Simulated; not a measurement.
The cost of calculations on BrCl

The system is a periodic cell of composition BrCl. A relaxation of cell and atoms at the r²SCAN+rVV10 level (8 atoms, 2×6×4 k mesh) took 11 min, on 2 threads of an AMD EPYC 7R13 (Zen 3).

Starting cell: 8 atoms, edges of 11.636, 4.065 and 6.309 Å, angles of 90°, 37.31 Å³ per atom. Relaxation of cell and atoms, computed with an electronic-structure code. Settings: plane waves to 500 eV with PAW; a 2×6×4 k mesh; no spin polarisation. r²SCAN+rVV10 took 11 min on 2 threads of an AMD EPYC 7R13 (Zen 3). Result: relaxed volume 31.18 Å³/atom, gap 0.94 eV.

Starting cell: 8 atoms, space group Pnma, edges of 13.121, 4.385 and 5.505 Å, angles of 90°, 39.59 Å³ per atom. Relaxation of cell and atoms, computed with an electronic-structure code. Further output: fields on a grid. Settings: plane waves to 420 eV with PAW; a 2×6×4 k mesh; no spin polarisation. PBEsol took 95 s on 2 threads of an AMD EPYC 7R13 (Zen 3). Result: relaxed volume 37.31 Å³/atom, gap 0.90 eV.

The r²SCAN+rVV10 run was launched with:
    dft run input.yaml --threads 2 --pin off --max-ram 18432MiB --backend cpu --events-out ev --progress --plain --runs-dir out

Times are wall-clock times, each measured once on a host shared with other jobs, which makes it rough. The program was a development build of December 2026, and later builds may differ in speed. Gaps are read on the k mesh, which can miss the band edges. Results belong to these settings; their convergence is not shown here.
